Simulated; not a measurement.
# How long does CCSD(T) take for AlSi2NH4?

AlSi2NH4 has 8 atoms, and is taken here as neutral and with spin multiplicity 1. A run at the CCSD(T)/def2-SVP level (88 basis functions) needed 2.9 s, on 1 thread of an Intel Xeon 6975P-C (Granite Rapids). Every run below took under ten seconds.

Neighbour distances include: Si–Si 2.27 Å, Al–Si 2.46 to 2.58 Å, Si–N 1.73 Å, Al–N 1.87 Å. Single points, run with an electronic-structure code. Hardware for each run: 1 thread of an Intel Xeon 6975P-C (Granite Rapids).
- PBE0 (def2-TZVPD, 202 functions; also forces): 7.5 s; energy −878.19622 hartree, HOMO–LUMO gap 4.05 eV, dipole 2.40 D
- MP2 (def2-TZVPP, 213 functions; 16 frozen orbitals): 5.1 s; energy −877.10985 hartree, correlation energy −0.52016 hartree
- CCSD(T) (def2-SVP, 88 functions; 16 frozen orbitals): 2.9 s; energy −876.71126 hartree, correlation energy −0.47943 hartree

No ratio to PBE0/def2-TZVPD is drawn for MP2/def2-TZVPP or CCSD(T)/def2-SVP, since the runs differ in settings.

Another geometry was used too. Neighbour distances include: Si–Si 2.33 Å, Al–Si 2.40 to 2.66 Å, Si–N 1.72 Å, Al–N 1.86 Å. Single point, run with an electronic-structure code. Settings: def2-SVP (88 functions); no search from other starts. r²SCAN-D4 took 1.5 s on 1 thread of an Intel Xeon 6975P-C (Granite Rapids). Result: energy −878.14852 hartree, HOMO–LUMO gap 2.48 eV.

The CCSD(T)/def2-SVP run was launched with `dft run input.yaml --threads 1 --pin off --max-ram 2610MiB --events-out events.jsonl --progress --plain --runs-dir runs`.

Each time is the wall time of a single run on a shared host, where other jobs can slow it. The program was a development build of December 2026, and later builds may differ in speed. Unless noted, its times include a search for a lower state from other starts. The results hold for the settings shown, and need not be converged.
